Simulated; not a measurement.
# What PBE and CCSDT(Q) cost for Al2HO

Al2HO has 4 atoms, and is taken here as neutral and with spin multiplicity 2. A run at the CCSDT(Q)/cc-pVDZ level (55 basis functions) finished in 47 s, on 1 thread of an Arm Neoverse V2.

Neighbour distances: Al–O 1.69 Å, Al–H 1.61 Å. Single points, computed with an electronic-structure code. Settings: cc-pVDZ (55 functions). Each one ran with 1 thread of an Arm Neoverse V2.

| Method | Energy (hartree) | Correlation energy (hartree) | Dipole (D) | Wall time | Notes |
| --- | --- | --- | --- | --- | --- |
| BLYP | −560.72330 | – | – | 1.4 s | unrestricted |
| PBE | −560.36738 | – | – | 1.4 s | unrestricted |
| r²SCAN | −560.63076 | – | 0.57 | 5.5 s | unrestricted; also forces |
| HF | −559.34875 | – | – | 0.84 s | unrestricted |
| B3LYP | −560.76778 | – | – | 2.0 s | unrestricted |
| BHLYP | −560.69698 | – | – | 1.8 s | unrestricted |
| ωB97M-V | −560.67795 | – | 0.57 | 11 s | unrestricted; also forces |
| B2PLYP | −560.42824 | – | – | 2.9 s | 11 frozen orbitals; unrestricted |
| MP2 | −559.62242 | −0.27500 | – | 0.90 s | 11 frozen orbitals; restricted open-shell |
| RPA@PBE | −559.78748 | −0.46805 | – | 2.3 s | 11 frozen orbitals; unrestricted |
| MRCISD+Q(9,9) | −559.65328 | – | – | 24 s | frozen core; restricted open-shell |
| CCSD | −559.64543 | −0.29668 | – | 4.4 s | 11 frozen orbitals; unrestricted |
| CCSD(T) | −559.65346 | −0.30471 | – | 4.6 s | 11 frozen orbitals; unrestricted |
| CCSDT(Q) | −559.65515 | −0.30640 | – | 47 s | 11 frozen orbitals; unrestricted |

No ratio to PBE is drawn for the higher levels, because of different settings or searches for a lower state. CCSDT(Q) lies 1.69 millihartree below CCSD(T).

The CCSDT(Q) run was launched with `dft run in.yaml --threads 1 --pin off --events-out ev --progress --plain --max-ram 2393MiB`.

Times are wall-clock times, each measured once on a host shared with other jobs, which makes it rough. The program was a development build of December 2026, and later builds may differ in speed. Unless noted, its times include a search for a lower state from other starts. Results belong to these settings; their convergence is not shown here.
